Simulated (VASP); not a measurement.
# How long does HSE06 take for ScSi15C16?

The system is a supercell of composition ScSi15C16 with a charge of −1 per cell. A run at the HSE06 level (32 atoms, 1×1×1 shifted k mesh) took 2.9 min in VASP, with 1 MPI rank on an Intel Xeon (Emerald Rapids). Every run below took under five minutes.

Cell: 32 atoms, edges of 6.188, 6.188 and 10.129 Å, angles of 90°, 90° and 120°, 10.50 Å³ per atom. Single points with forces and stress, computed with VASP 6.6.1. Settings: a 1×1×1 shifted k mesh; no spin polarisation; symmetry off.
- PBE (plane waves to 520 eV with PAW (C, Sc_sv, Si)): 62 s with 1 MPI rank on an Intel Xeon Platinum 8375C (Ice Lake); largest force 0.040 eV/Å
- r²SCAN (plane waves to 580 eV with PAW (C, Sc_sv, Si)): 3.2 min with 1 MPI rank on an Intel Xeon (Emerald Rapids); largest force 0.170 eV/Å
- HSE06 (plane waves to 520 eV with PAW (C, Sc_sv, Si); PRECFOCK = Fast): 2.9 min with 1 MPI rank on an Intel Xeon (Emerald Rapids); largest force 0.114 eV/Å

No ratio to PBE is drawn for r²SCAN or HSE06, since the runs differ in hardware or settings. The times of r²SCAN and HSE06 include a first step with PBE, which took 60 s and 48 s.

Each step of the HSE06 run was launched with `mpirun -np 1 vasp_std > vasp.out`.

Each time is the wall time of a single run on a host shared with other jobs, which makes it rough. The 1×1×1 mesh is coarse, and a denser one would cost more. The results hold for the settings shown, and need not be converged.
